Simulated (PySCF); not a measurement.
# Timings for GaSiNH8O: PBE, B3LYP and more

GaSiNH8O (SMILES [NH3+][GaH2-][O][SiH3]) has 12 atoms, and is taken here as neutral and with spin multiplicity 1. An NMR calculation at the B3LYP/pcSseg-2 level (290 basis functions) finished in 74 s in PySCF, on 1 thread of an Arm Neoverse N1. Every run below took under five minutes.

Neighbour distances include: Ga–O 1.83 Å, Ga–N 2.12 Å, Si–O 1.64 Å, Ga–H 1.58 Å. NMR calculations, run with PySCF 2.14.0 (with in-house routines). Settings: pcSseg-2 (290 functions); density fitting.

| Method | Mean H shielding (ppm) | HOMO–LUMO gap (eV) | Wall time | Hardware |
| --- | --- | --- | --- | --- |
| OPBE | 27.43 | 4.74 | 87 s | 1 thread, Arm Neoverse N1 |
| PBE | 27.30 | 4.67 | 82 s | 1 thread, Arm Neoverse N1 |
| B3LYP | 27.65 | 6.28 | 74 s | 1 thread, Arm Neoverse N1 |
| PBE0 | 27.50 | 6.81 | 34 s | 1 thread, Arm Neoverse V2 |

At the same numerical settings on the same kind of machine, B3LYP took about as long as PBE. No ratio to PBE is drawn for PBE0, since the runs differ in hardware.

Each time is the wall time of a single run on a host shared with other jobs, which makes it rough. The results hold for the settings shown, and need not be converged.
